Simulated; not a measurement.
C2H3NS at 6 levels of theory: results, times and hardware

C2H3NS has 7 atoms, and is taken here as neutral and with spin multiplicity 1. A run at the CCSD(T)/def2-TZVPP level (177 basis functions) needed 41 s, on 2 threads of an Arm Neoverse V1. Every run below took under a minute.

Neighbour distances: C–S 1.73 Å, C–N 1.36 Å, N–H 1.01 Å, C–H 1.08 Å. Single points, run with an electronic-structure code. Settings: def2-TZVPP (177 functions). Hardware for each run: 2 threads of an Arm Neoverse V1.

Method     Energy (hartree)  Correlation energy (hartree)  HOMO–LUMO gap (eV)  Wall time  Notes
PBE-D4     −530.61035        –                             –                   1.9 s
r²SCAN-D4  −530.82855        –                             –                   4.1 s
B3LYP-D4   −530.95383        –                             –                   2.7 s
PBE0-D4    −530.63995        –                             5.22                2.7 s
ωB97M-V    −530.85315        –                             –                   8.0 s
CCSD(T)    −530.17510        −0.77819                      –                   41 s       8 frozen orbitals

With matching settings and hardware, r²SCAN-D4 took about 2.2 times as long as PBE-D4, ωB97M-V about 4.3 times and CCSD(T) about 22 times.

The CCSD(T) run was launched with:
    dft run in.yaml --threads 2 --pin off --events-out ev --progress --plain --max-ram 4352MiB

Each time is the wall time of a single run on a host shared with other jobs, which makes it rough. The program was a development build of December 2026, and later builds may differ in speed. Unless noted, its times include a search for a lower state from other starts. Results belong to these settings; their convergence is not shown here.
